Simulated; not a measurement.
The cost of calculations on BSiSbH6

BSiSbH6 (SMILES [BH2][SbH][SiH3]) has 9 atoms, and is taken here as neutral and with spin multiplicity 1. A run at the CCSD(T)/def2-TZVPP level (207 basis functions) finished in 1.8 min, on 2 threads of an Arm Neoverse V1.

Neighbour distances include: Si–Sb 2.56 Å, B–Sb 2.20 Å, Sb–H 1.70 Å, Si–H 1.49 Å. Single points, computed with an electronic-structure code. Settings: core potential. Each run used 2 threads of an Arm Neoverse V1.

Method     Basis                       Energy (hartree)  Correlation energy (hartree)  HOMO–LUMO gap (eV)  Dipole (D)  Wall time  Notes
LDA        def2-TZVPP (207 functions)  −556.30504        –                             2.95                –           1.4 s
revPBE-D4  def2-TZVPP (207 functions)  −558.17906        –                             3.12                –           2.4 s
B97M-V     def2-TZVPP (207 functions)  −558.11547        –                             3.47                –           13 s
r²SCAN-D4  def2-TZVPP (207 functions)  −558.22829        –                             3.58                0.17        6.0 s      also forces
BHLYP-D4   def2-TZVPP (207 functions)  −558.11168        –                             6.72                –           3.5 s
HSE06-D4   def2-TZVPP (207 functions)  −558.01748        –                             4.15                –           4.0 s
PBE0-D4    def2-TZVPP (207 functions)  −558.02895        –                             4.91                –           3.5 s
B2PLYP     def2-TZVPP (207 functions)  −557.81629        –                             –                   –           7.5 s      10 frozen orbitals
MP2        def2-QZVPP (389 functions)  −557.21348        −0.84488                      –                   –           24 s       10 frozen orbitals
RPA@PBE    def2-TZVPP (207 functions)  −557.29212        −0.98104                      –                   –           7.0 s      10 frozen orbitals
CCSD(T)    def2-TZVPP (207 functions)  −557.00226        −0.64562                      –                   –           1.8 min    10 frozen orbitals

With matching settings and hardware, B2PLYP/def2-TZVPP took about 5.2 times as long as LDA/def2-TZVPP, RPA@PBE/def2-TZVPP about 4.8 times and CCSD(T)/def2-TZVPP about 76 times. No ratio to LDA/def2-TZVPP is drawn for r²SCAN-D4/def2-TZVPP or MP2/def2-QZVPP, since the runs differ in settings.

The CCSD(T)/def2-TZVPP run was launched with:
    dft run in.yaml --threads 2 --pin off --events-out ev --progress --plain --max-ram 4352MiB

Times are wall-clock times, each measured once on a shared host, where other jobs can slow it. The times of the program are those of a development build of December 2026. Unless noted, its times include a search for a lower state from other starts. The results hold for the settings shown, and need not be converged.
